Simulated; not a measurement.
# GaCl4 at 4 levels of theory: results, times and hardware

GaCl4 has 5 atoms, and is taken here as neutral and with spin multiplicity 2. A run at the CCSD(T)/def2-SVPD level (146 basis functions) finished in 86 s, on 4 threads of an AMD EPYC 9B14, building on an earlier run. Every run below took under five minutes.

Neighbour distances: Ga–Cl 2.23 Å. Single points, run with an electronic-structure code. Settings: unrestricted; no search from other starts; started from an earlier run. Hardware for each run: 4 threads of an AMD EPYC 9B14.
- PBE-D4 (def2-TZVPD, 238 functions): 9.0 s; energy −3764.81141 hartree
- r²SCAN-D4 (def2-TZVPD, 238 functions): 22 s; energy −3765.71425 hartree
- PBE0-D4 (def2-TZVPD, 238 functions): 38 s; energy −3764.97555 hartree
- CCSD(T) (def2-SVPD, 146 functions; 29 frozen orbitals): 86 s; energy −3761.39492 hartree, correlation energy −0.83439 hartree

No ratio to PBE-D4/def2-TZVPD is drawn for r²SCAN-D4/def2-TZVPD, PBE0-D4/def2-TZVPD or CCSD(T)/def2-SVPD, because of different settings or a start from an earlier run.

The CCSD(T)/def2-SVPD run was launched with `dft run in.yaml --threads 4 --pin off --events-out ev --progress --plain --max-ram 3916MiB`.

Each time is the wall time of a single run on a host shared with other jobs, which makes it rough. The times of the program are those of a development build of December 2026. The results hold for the settings shown, and need not be converged.
